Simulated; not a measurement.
# Timings for AlSiH5SO2: HF and B3LYP

AlSiH5SO2 (SMILES [OH][Al]([SH])[O][SiH3]) has 10 atoms, and is taken here as neutral and with spin multiplicity 3, which need not be its ground state. A run at the B3LYP/6-31G* level (97 basis functions) took 59 s, on 1 thread of an Arm Neoverse V2. Every run below took under a minute.

Neighbour distances include: Al–S 2.17 Å, Si–O 1.62 Å, Al–O 1.67 to 1.68 Å, S–H 1.34 Å. Single points, computed with an electronic-structure code. Settings: unrestricted. Each run used 1 thread of an Arm Neoverse V2.

| Method | Basis | Energy (hartree) | Wall time |
| --- | --- | --- | --- |
| HF | 3-21G (67 functions) | −1075.33539 | 16 s |
| B3LYP | 6-31G* (97 functions) | −1083.54678 | 59 s |

No cost ratio is given, since the runs differ in settings.

The B3LYP/6-31G* run was launched with `dft run run.yaml --threads 1 --pin off --max-ram 2610MiB --events-out events.jsonl --progress --plain --runs-dir runs`.

Times are wall-clock times, each measured once on a shared host, where other jobs can slow it. The program was a development build of December 2026, and later builds may differ in speed. Unless noted, its times include a search for a lower state from other starts. Results belong to these settings; their convergence is not shown here.
